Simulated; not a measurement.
# InNH2OF at 2 levels of theory: results, times and hardware

InNH2OF has 6 atoms, and is taken here with a charge of +1 and with spin multiplicity 1. A run at the r²SCAN-D4/def2-SVP level (78 basis functions) needed 1.3 s, on 1 thread of an Intel Xeon Platinum 8375C (Ice Lake). Every run below took under ten seconds.

Neighbour distances: N–O 1.30 Å, O–H 0.98 Å, N–H 1.03 Å. No bond of normal length joins F, In and NH2O, which come within 1.65 Å. Single points, computed with an electronic-structure code. Hardware for each run: 1 thread of an Intel Xeon Platinum 8375C (Ice Lake).
- r²SCAN-D4 (def2-SVP, 78 functions; no search from other starts; core potential): 1.3 s; energy −420.61209 hartree, HOMO–LUMO gap 4.25 eV
- HF (STO-3G, 44 functions): 0.52 s; energy −5909.39428 hartree

No ratio is drawn from the two times, since the runs differ in settings.

The r²SCAN-D4/def2-SVP run was launched with `dft run input.yaml --threads 1 --pin off --max-ram 2610MiB --events-out events.jsonl --progress --plain --runs-dir runs`.

Times are wall-clock times, each measured once on a host shared with other jobs, which makes it rough. The times of the program are those of a development build of December 2026. Unless noted, its times include a search for a lower state from other starts. Results belong to these settings; their convergence is not shown here.
